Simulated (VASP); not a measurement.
# The cost of calculations on TaMoSeS3

The system is an interface cell of composition TaMoSeS3. A run at the HSE06 level (6 atoms, 6×6×1 k mesh) took 39 min in VASP, with 1 MPI rank on an Intel Xeon 6975P-C (Granite Rapids).

Cell: 6 atoms, edges of 3.236, 3.236 and 24.520 Å, angles of 90°, 90° and 120°. Single points with forces and stress, run with VASP 6.6.1. Settings: plane waves to 520 eV with PAW (Mo_sv, S, Se, Ta_pv); no spin polarisation. Each run used 1 MPI rank on an Intel Xeon 6975P-C (Granite Rapids).

| Method | k mesh | Gap (eV) | Largest force (eV/Å) | Wall time | Notes |
| --- | --- | --- | --- | --- | --- |
| PBEsol | 12×12×1 | none | 0.107 | 2.1 min |  |
| HSE06 | 6×6×1 | none | 0.274 | 39 min | PRECFOCK = Fast |

No cost ratio is given, since the runs differ in settings. The time of HSE06 includes a first step with PBE, which took 60 s. A busy host probably lengthened the run of HSE06.

Each step of the HSE06 run was launched with `mpirun -np 1 vasp_std > vasp.out`.

Each time is the wall time of a single run on a shared host, where other jobs can slow it. Results belong to these settings; their convergence is not shown here.
